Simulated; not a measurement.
# C3H7GeO: results and run times by method

C3H7GeO (SMILES CC[CH2][Ge][O]) has 12 atoms, and is taken here as neutral and with spin multiplicity 2. A run at the r²SCAN-D4/def2-SVP level (123 basis functions) needed 3.3 s, on 2 threads of an Intel Xeon Platinum 8488C (Sapphire Rapids). Every run below took under ten seconds.

Neighbour distances: Ge–O 1.60 Å, Ge–C 2.23 Å, C–C 1.50 to 1.52 Å, C–H 1.09 to 1.10 Å. Single points, computed with an electronic-structure code. Settings: unrestricted. Each one ran with 2 threads of an Intel Xeon Platinum 8488C (Sapphire Rapids).
- r²SCAN-D4 (def2-SVP, 123 functions; no search from other starts): 3.3 s; energy −2270.18769 hartree
- HF (STO-3G, 45 functions): 1.3 s; energy −2241.83768 hartree

No cost ratio is given, since the runs differ in settings.

The r²SCAN-D4/def2-SVP run was launched with `dft run input.yaml --threads 2 --pin off --max-ram 4350MiB --events-out events.jsonl --progress --plain --runs-dir runs`.

Each time is the wall time of a single run on a host shared with other jobs, which makes it rough. The program was a development build of December 2026, and later builds may differ in speed. Unless noted, its times include a search for a lower state from other starts. Results belong to these settings; their convergence is not shown here.
